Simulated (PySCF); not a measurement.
# C4H9N: results and run times by method

C4H9N (SMILES CCN1CC1) has 14 atoms, and is taken here as neutral and with spin multiplicity 1. An NMR calculation at the B3LYP/pcSseg-1 level (130 basis functions) needed 9.7 s in PySCF, on 1 thread of an Arm Neoverse V1. Every run below took under ten seconds.

Neighbour distances: C–N 1.44 to 1.45 Å, C–C 1.48 to 1.53 Å, C–H 1.08 to 1.10 Å. NMR calculation, run with PySCF 2.14.0 (with in-house routines). Settings: pcSseg-1 (130 functions); density fitting. B3LYP took 9.7 s on 1 thread of an Arm Neoverse V1. Result: mean C shielding 158.2 ppm, mean H shielding 30.27 ppm, HOMO–LUMO gap 7.39 eV.

Another geometry was used too. Neighbour distances: C–N 1.45 Å, C–C 1.49 to 1.52 Å, C–H 1.10 to 1.11 Å. NMR calculation, computed with PySCF 2.14.0 (with in-house routines). Settings: pcSseg-1 (130 functions); density fitting. PBE0 took 7.9 s on 1 thread of an Arm Neoverse V2. Result: mean C shielding 151.9 ppm, mean H shielding 29.93 ppm, HOMO–LUMO gap 8.36 eV.

Each time is the wall time of a single run on a host shared with other jobs, which makes it rough. Results belong to these settings; their convergence is not shown here.
